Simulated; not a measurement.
# The cost of calculations on GaH3O2

GaH3O2 has 6 atoms, and is taken here as neutral and with spin multiplicity 1. A run at the CCSD(T)/def2-TZVPP level (152 basis functions) took 18 s, on 4 threads of an Arm Neoverse V1. Every run below took under a minute.

Neighbour distances: Ga–O 1.81 Å, O–O 1.44 Å, Ga–H 1.55 to 1.56 Å, O–H 0.96 Å. The geometry need not be a minimum. Single points, computed with an electronic-structure code. Each run used 4 threads of an Arm Neoverse V1.

| Method | Basis | Energy (hartree) | Correlation energy (hartree) | HOMO–LUMO gap (eV) | Wall time | Notes |
| --- | --- | --- | --- | --- | --- | --- |
| LDA | def2-TZVPP (152 functions) | −2072.96802 | – | – | 0.50 s |  |
| PBE-D4 | def2-TZVPP (152 functions) | −2076.64027 | – | – | 0.80 s |  |
| B97M-V | def2-TZVPP (152 functions) | −2076.66993 | – | – | 3.3 s |  |
| r²SCAN-D4 | def2-TZVPP (152 functions) | −2077.00015 | – | – | 1.7 s |  |
| B3LYP-D4 | def2-TZVPP (152 functions) | −2077.14316 | – | – | 1.2 s |  |
| PBE0-D4 | def2-TZVPP (152 functions) | −2076.66885 | – | 5.83 | 1.1 s |  |
| ωB97M-V | def2-TZVPP (152 functions) | −2076.92966 | – | – | 3.6 s |  |
| B2PLYP | def2-TZVPP (152 functions) | −2076.62098 | – | – | 2.0 s | 11 frozen orbitals |
| MP2 | def2-QZVPP (293 functions) | −2075.73791 | −1.00227 | – | 6.5 s | 11 frozen orbitals |
| RPA@PBE | def2-TZVPP (152 functions) | −2075.73986 | −1.11436 | – | 1.9 s | 11 frozen orbitals |
| CCSD(T) | def2-TZVPP (152 functions) | −2075.44022 | −0.75250 | – | 18 s | 11 frozen orbitals |

At the same numerical settings on the same kind of machine, B2PLYP/def2-TZVPP took about 0.61 times as long as B97M-V/def2-TZVPP, RPA@PBE/def2-TZVPP about 0.56 times and CCSD(T)/def2-TZVPP about 5.3 times. A ratio under one can come from fewer iterations or a quieter host. No ratio to B97M-V/def2-TZVPP is drawn for MP2/def2-QZVPP, since the runs differ in settings.

The CCSD(T)/def2-TZVPP run was launched with `dft run in.yaml --threads 4 --pin off --events-out ev --progress --plain --max-ram 9574MiB`.

Times are wall-clock times, each measured once on a host shared with other jobs, which makes it rough. The times of the program are those of a development build of December 2026. Unless noted, its times include a search for a lower state from other starts. Results belong to these settings; their convergence is not shown here.
